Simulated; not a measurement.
# C6H18ClGeN3 at 2 levels of theory: results, times and hardware

C6H18ClGeN3 has 29 atoms, and is taken here with a charge of −1 and with spin multiplicity 2. A run at the HSE06-D3(BJ)-ATM/aug-pcseg-2 level (937 basis functions) needed 1.9 min, on one NVIDIA H100 GPU and 11 threads of an AMD EPYC 7R13 (Zen 3). Every run below took under five minutes.

Neighbour distances: Ge–Cl 2.21 Å, Ge–N 1.82 to 1.99 Å, C–N 1.16 to 1.59 Å, C–H 0.95 to 1.27 Å. The geometry need not be a minimum. Single point with forces, computed with an electronic-structure code. Settings: aug-pcseg-2 (937 functions); restricted open-shell. HSE06-D3(BJ)-ATM took 1.9 min on one NVIDIA H100 GPU and 11 threads of an AMD EPYC 7R13 (Zen 3). Result: energy −2940.04244 hartree.

Another geometry was used too. Neighbour distances: Ge–Cl 2.17 Å, Ge–N 1.81 to 1.83 Å, C–N 1.44 to 1.45 Å, C–H 1.09 to 1.10 Å. Single point, computed with an electronic-structure code. Settings: STO-3G (90 functions); unrestricted. PBEsol took 1.3 s on 11 threads of an AMD EPYC 7R13 (Zen 3). Result: energy −2901.84034 hartree.

The HSE06-D3(BJ)-ATM/aug-pcseg-2 run was launched with `dft run in.yaml --threads 11 --pin off --events-out ev --progress --plain --max-ram 174080MiB --backend cuda --devices 0, --max-vram 75GiB`.

Each time is the wall time of a single run on a shared host, where other jobs can slow it. The times of the program are those of a development build of December 2026. Unless noted, its times include a search for a lower state from other starts. The results hold for the settings shown, and need not be converged.
